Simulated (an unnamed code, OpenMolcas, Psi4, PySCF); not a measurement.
# What PBE and CCSD(T) cost for AlSiH5O2

AlSiH5O2 (SMILES O[SiH2][O][AlH2]) has 9 atoms, and is taken here as neutral and with spin multiplicity 1. A run at the CCSD(T)/cc-pVDZ level (89 basis functions) needed 20 s in the unnamed code, on 1 thread of an Arm Neoverse V1.

Neighbour distances include: Si–O 1.62 to 1.64 Å, Al–O 1.68 Å, Si–H 1.48 to 1.49 Å, Al–H 1.58 Å. Single points, computed with the unnamed code. Settings: cc-pVDZ (89 functions). Each one ran with 1 thread of an Arm Neoverse V1.

| Method | Energy (hartree) | Correlation energy (hartree) | HOMO–LUMO gap (eV) | Wall time | Notes |
| --- | --- | --- | --- | --- | --- |
| PBE | −685.01658 | – | 4.88 | 8.1 s |  |
| revPBE | −685.30656 | – | 4.95 | 9.0 s |  |
| r²SCAN | −685.35495 | – | 5.60 | 17 s |  |
| HF | −683.61961 | – | 13.06 | 3.6 s |  |
| B3LYP | −685.52838 | – | 6.62 | 11 s |  |
| PBE0 | −685.08001 | – | 7.05 | 11 s |  |
| ωB97M-V | −685.39693 | – | 10.90 | 98 s |  |
| PBE-QIDH | −684.84614 | – | – | 13 s | 12 frozen orbitals |
| MP2 | −684.15269 | −0.53308 | – | 3.9 s | 12 frozen orbitals |
| RPA@PBE | −684.45085 | −0.87410 | – | 14 s | 12 frozen orbitals |
| CCSD(T) | −684.20185 | −0.58224 | – | 20 s | 12 frozen orbitals |

At the same numerical settings on the same kind of machine, ωB97M-V took about 12 times as long as PBE, PBE-QIDH about 1.6 times and MP2 about 0.48 times. A ratio under one can come from fewer iterations or a quieter host. No ratio to PBE is drawn for the other higher levels, because of different settings, searches for a lower state or possibly different loads on the hosts. MP2 gives 92 % of the correlation energy of CCSD(T).

The geometry is the same as above. Single points, run with Psi4 1.11. Settings: cc-pVDZ (89 functions).

| Method | Energy (hartree) | Correlation energy (hartree) | HOMO–LUMO gap (eV) | Dipole (D) | Hardware | Notes |
| --- | --- | --- | --- | --- | --- | --- |
| SVWN5 | −682.15262 | – | 4.72 | 1.40 | 1 thread, Intel Xeon 6975P-C (Granite Rapids) | also forces |
| TPSS | −685.54994 | – | 5.29 | 1.37 | 1 thread, Intel Xeon 6975P-C (Granite Rapids) | also forces |
| HF | −683.61961 | – | 13.06 | 1.59 | 1 thread, AMD EPYC 9R45 (Zen 5) |  |
| HSE06 | −685.12394 | – | 6.27 | 1.44 | 1 thread, Intel Xeon 6975P-C (Granite Rapids) | also forces |
| DSD-PBEP86 | −684.64300 | – | – | – | 1 thread, Intel Xeon 6975P-C (Granite Rapids) | 12 frozen orbitals; density fitting for correlation |
| MP2 | −684.15269 | −0.53308 | – | – | 1 thread, AMD EPYC 9R45 (Zen 5) | 12 frozen orbitals |
| MP3 | −684.17590 | −0.55629 | – | – | 1 thread, Intel Xeon 6975P-C (Granite Rapids) | 12 frozen orbitals |
| CCSD(T) | −684.20185 | −0.58224 | – | – | 1 thread, Intel Xeon Platinum 8259CL (Cascade Lake) | 12 frozen orbitals |

MP2 gives 92 % of the correlation energy of CCSD(T).

The geometry is the same as above. Single points, run with OpenMolcas 26.06. Settings: cc-pVDZ (89 functions). Hardware for each run: 1 thread of an AMD EPYC 7R43 (Zen 3).

| Method | Energy (hartree) | Correlation energy (hartree) | HOMO–LUMO gap (eV) | Dipole (D) | Notes |
| --- | --- | --- | --- | --- | --- |
| PBE | −685.01658 | – | 4.88 | 1.37 | also forces |
| r²SCAN | −685.35496 | – | 5.60 | 1.42 | also forces |
| HF | −683.61961 | – | 13.06 | 1.59 | also forces |
| B3LYP | −685.52838 | – | 6.62 | 1.42 | also forces |
| B2PLYP | −685.10882 | – | – | – | 12 frozen orbitals |
| MP2 | −684.15269 | −0.53308 | – | – | 12 frozen orbitals |
| CCSD(T) | −684.20185 | −0.58224 | – | – | 12 frozen orbitals |

MP2 gives 92 % of the correlation energy of CCSD(T).

The geometry is the same as above. Single points with forces, computed with PySCF 2.14.0. Hardware for each run: 1 thread of an Intel Xeon at 2.5 GHz (Skylake/Cascade Lake).

| Method | Basis | Energy (hartree) | HOMO–LUMO gap (eV) | Dipole (D) |
| --- | --- | --- | --- | --- |
| PBE | def2-TZVP (166 functions) | −685.13645 | 5.02 | 1.41 |
| r²SCAN | 6-311G** (118 functions) | −685.42623 | 5.73 | 1.52 |
| HF | def2-SVP (89 functions) | −683.34054 | 13.27 | 1.59 |
| PBE0 | def2-SVP (89 functions) | −684.80630 | 7.17 | 1.46 |

The CCSD(T)/cc-pVDZ (unnamed code) run was launched with `dft run run.yaml --threads 1 --pin off --max-ram 3480MiB --events-out events.jsonl --progress --plain --runs-dir runs`.

Each time is the wall time of a single run on a host shared with other jobs, which makes it rough. The unnamed code was a development build of December 2026, and later builds may differ in speed. Unless noted, its times include a search for a lower state from other starts. Results belong to these settings; their convergence is not shown here.
